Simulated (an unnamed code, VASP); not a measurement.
# AlAs at 6 levels of theory: results, times and hardware

The system is a slab of composition AlAs. A run at the HSE06 level (2 atoms, 6×6×1 k mesh) finished in 37 s in the unnamed code, on one NVIDIA H100 GPU and 2 threads of an AMD EPYC 7R13 (Zen 3).

Cell: 2 atoms, edges of 4.042, 4.042 and 24.600 Å, angles of 90°, 90° and 120°. Single points with forces, stress and bands on a path, computed with the unnamed code. Settings: no spin polarisation.

| Method | Basis | k mesh | Gap (eV) | Largest force (eV/Å) | Wall time | Hardware | Notes |
| --- | --- | --- | --- | --- | --- | --- | --- |
| PBE | PAW, 420 eV | 12×12×1 | 1.64 | 0.126 | 8.6 s | 2 threads, AMD EPYC 7R13 (Zen 3) |  |
| r²SCAN | PAW, 500 eV | 12×12×1 | 2.23 | 0.003 | 16 s | 2 threads, AMD EPYC 7R13 (Zen 3) | also fields on a grid |
| HF | PAW, 420 eV | 6×6×1 | 7.34 | 0.175 | 31 s | 1 × NVIDIA H100 + 2 threads, AMD EPYC 7R13 (Zen 3) |  |
| HSE06 | PAW, 420 eV | 6×6×1 | 2.50 | 0.017 | 37 s | 1 × NVIDIA H100 + 2 threads, AMD EPYC 7R13 (Zen 3) |  |
| PBE0 | PAW, 420 eV | 6×6×1 | 3.17 | 0.012 | 29 s | 1 × NVIDIA H100 + 2 threads, AMD EPYC 7R13 (Zen 3) | also fields on a grid |

No ratio to PBE is drawn for r²SCAN, HSE06 or PBE0, since the runs differ in hardware or settings.

The cell is the same as above. Single points with forces and stress, run with VASP 6.6.1. Settings: a 6×6×1 k mesh; no spin polarisation. Each one ran with 1 MPI rank on an Intel Xeon (Emerald Rapids).

| Method | Basis | Gap (eV) | Largest force (eV/Å) | Notes |
| --- | --- | --- | --- | --- |
| PBE | PAW (Al, As), 400 eV | 1.64 | 0.128 | also fields on a grid |
| r²SCAN | PAW (Al, As), 440 eV | 2.21 | 0.001 | also fields on a grid |
| HF | PAW (Al, As), 400 eV | 6.65 | 0.041 |  |
| PBE0 | PAW (Al, As), 400 eV | 3.17 | 0.007 |  |

The gap is 1.53 eV wider with PBE0 than with PBE. r²SCAN, HF and PBE0 include a first step with PBE.

The starting cell is the same as above. Relaxation of the atoms and part of the cell, computed with the unnamed code. Further output: fields on a grid. Settings: plane waves to 420 eV with PAW; a 6×6×1 k mesh; no spin polarisation. HSE06 took 99 s on one NVIDIA H100 GPU and 2 threads of an AMD EPYC 7R13 (Zen 3). Result: gap 2.50 eV.

Another structure of this composition, at the start: 2 atoms, edges of 4.057, 4.057 and 24.600 Å, angles of 90°, 90° and 120°. Relaxations of the atoms and part of the cell, run with the unnamed code. Settings: a 6×6×1 k mesh; no spin polarisation. Hardware for each run: one NVIDIA H100 GPU and 2 threads of an AMD EPYC 7R13 (Zen 3).

| Method | Basis | Gap (eV) | Wall time | Notes |
| --- | --- | --- | --- | --- |
| LDA | PAW, 420 eV | 1.78 | 15 s |  |
| r²SCAN | PAW, 500 eV | 2.23 | 23 s | also fields on a grid |

No ratio is drawn from the two times, since the runs differ in settings.

Each step of the PBE0 (VASP) run was launched with `mpirun -np 1 vasp_std > vasp.out`.

Times are wall-clock times, each measured once on a host shared with other jobs, which makes it rough. Other jobs may have used the GPU too. The times of the unnamed code are those of a development build of December 2026. Gaps lie between the cell's highest filled and lowest empty level on the k mesh. Results belong to these settings; their convergence is not shown here.
